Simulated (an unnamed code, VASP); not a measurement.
Si40H16F8 at 6 levels of theory: results, times and hardware

The system is a slab of composition Si40H16F8. A run at the HSE06-D3(BJ) level (64 atoms, 1×1×1 k mesh) needed 5.0 s in the unnamed code, on one NVIDIA H100 GPU and 4 threads of an AMD EPYC 7R13 (Zen 3).

Cell: 64 atoms, edges of 10.862, 10.862 and 24.070 Å, angles of 90°. Single points, computed with the unnamed code. Settings: a 1×1×1 k mesh; no spin polarisation. Hardware for each run: one NVIDIA H100 GPU and 4 threads of an AMD EPYC 7R13 (Zen 3).

Method        Basis        Gap (eV)  Largest force (eV/Å)  Wall time  Notes
PBE           PAW, 420 eV  1.34      0.279                 1.5 s      also forces
PBEsol        PAW, 420 eV  1.23      0.267                 1.8 s      also forces
r²SCAN        PAW, 500 eV  1.59      0.548                 3.4 s      also forces
HSE06-D3(BJ)  PAW, 420 eV  2.09      –                     5.0 s

No ratio to PBE is drawn for r²SCAN or HSE06-D3(BJ), since the runs differ in settings. The gap is 0.75 eV wider with HSE06-D3(BJ) than with PBE.

The cell is the same as above. Single points with forces and stress, run with VASP 6.6.1. Settings: a 1×1×1 k mesh; no spin polarisation.

Method        Basis                   Gap (eV)  Largest force (eV/Å)  Hardware                                              Notes
PBE-D3(BJ)    PAW (F, H, Si), 520 eV  1.33      0.283                 1 MPI rank, Intel Xeon
r²SCAN+rVV10  PAW (F, H, Si), 580 eV  1.57      0.483                 1 MPI rank, Intel Xeon (Emerald Rapids)
HSE06-D3(BJ)  PAW (F, H, Si), 520 eV  2.10      0.539                 1 × NVIDIA H100 + 4 MPI ranks, AMD EPYC 7R13 (Zen 3)  PRECFOCK = Fast

From PBE-D3(BJ) to HSE06-D3(BJ) the gap goes from 1.33 to 2.10 eV.

Each step of the HSE06-D3(BJ) (VASP) run was launched with:
    mpirun -np 4 vasp_gam > vasp.out

Each time is the wall time of a single run on a shared host, where other jobs can slow it. Other jobs may have used the GPU too. The unnamed code was a development build of December 2026, and later builds may differ in speed. Gaps lie between the cell's highest filled and lowest empty level on the k mesh. The results hold for the settings shown, and need not be converged.
